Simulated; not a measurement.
# The cost of calculations on CH2BO2

CH2BO2 (SMILES O=CB[O-]) has 6 atoms, and is taken here with a charge of −1 and with spin multiplicity 1. A run at the CCSD(T)/def2-SVPD level (102 basis functions) needed 20 s, on 1 thread of an Intel Xeon at 2.5 GHz (Skylake/Cascade Lake). Every run below took under a minute.

Neighbour distances include: C–O 1.24 Å, B–O 1.30 Å, B–C 1.65 Å, C–H 1.15 Å. Single points, run with an electronic-structure code. Each one ran with 1 thread of an Intel Xeon at 2.5 GHz (Skylake/Cascade Lake).
- PBE0 (def2-TZVPD, 172 functions; also forces): 8.4 s; energy −214.50865 hartree, HOMO–LUMO gap 4.11 eV
- MP2 (def2-TZVPPD, 188 functions; 4 frozen orbitals): 10 s; energy −214.30799 hartree, correlation energy −0.74407 hartree
- CCSD(T) (def2-SVPD, 102 functions; 4 frozen orbitals): 20 s; energy −213.98617 hartree, correlation energy −0.66247 hartree

No ratio to PBE0/def2-TZVPD is drawn for MP2/def2-TZVPPD or CCSD(T)/def2-SVPD, since the runs differ in settings.

Another geometry was used too. Neighbour distances include: C–O 1.23 Å, B–O 1.26 Å, B–C 1.63 Å, C–H 1.14 Å. Single point, run with an electronic-structure code. Settings: def2-SVPD (102 functions); no search from other starts. r²SCAN-D4 took 3.0 s on 1 thread of an Intel Xeon at 2.5 GHz (Skylake/Cascade Lake). Result: energy −214.39729 hartree.

The CCSD(T)/def2-SVPD run was launched with `dft run input.yaml --threads 1 --pin off --max-ram 2610MiB --events-out events.jsonl --progress --plain --runs-dir runs`.

Times are wall-clock times, each measured once on a shared host, where other jobs can slow it. The program was a development build of December 2026, and later builds may differ in speed. Unless noted, its times include a search for a lower state from other starts. Results belong to these settings; their convergence is not shown here.
